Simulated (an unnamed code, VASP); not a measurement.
What r²SCAN cost for Nb2WRu

The system is a crystal of composition Nb2WRu. A relaxation of cell and atoms at the r²SCAN level (4 atoms, 12×12×12 k mesh) finished in 92 s in the unnamed code, on 1 thread of an Arm Neoverse V2.

Starting cell: 4 atoms, space group Fm-3m, edges of 4.534 Å, angles of 60°, 16.48 Å³ per atom. Relaxation of cell and atoms, computed with the unnamed code. Settings: plane waves to 500 eV with PAW; a 12×12×12 k mesh; no spin polarisation. r²SCAN took 92 s on 1 thread of an Arm Neoverse V2. Result: relaxed volume 16.29 Å³/atom, no gap.

The cell is the same as at the start above. Single point, computed with VASP 6.6.1. Settings: plane waves to 500 eV with PAW (Nb_sv, Ru_pv, W_sv); a 6×6×6 k mesh; no spin polarisation; PBE. Result: no gap, pressure −0.1 GPa.

The r²SCAN run was launched with:
    dft run input.yaml --threads 1 --pin off --max-ram 2560MiB --backend cpu --events-out ev --progress --plain --runs-dir out

Times are wall-clock times, each measured once on a shared host, where other jobs can slow it. The unnamed code was a development build of December 2026, and later builds may differ in speed. The results hold for the settings shown, and need not be converged.
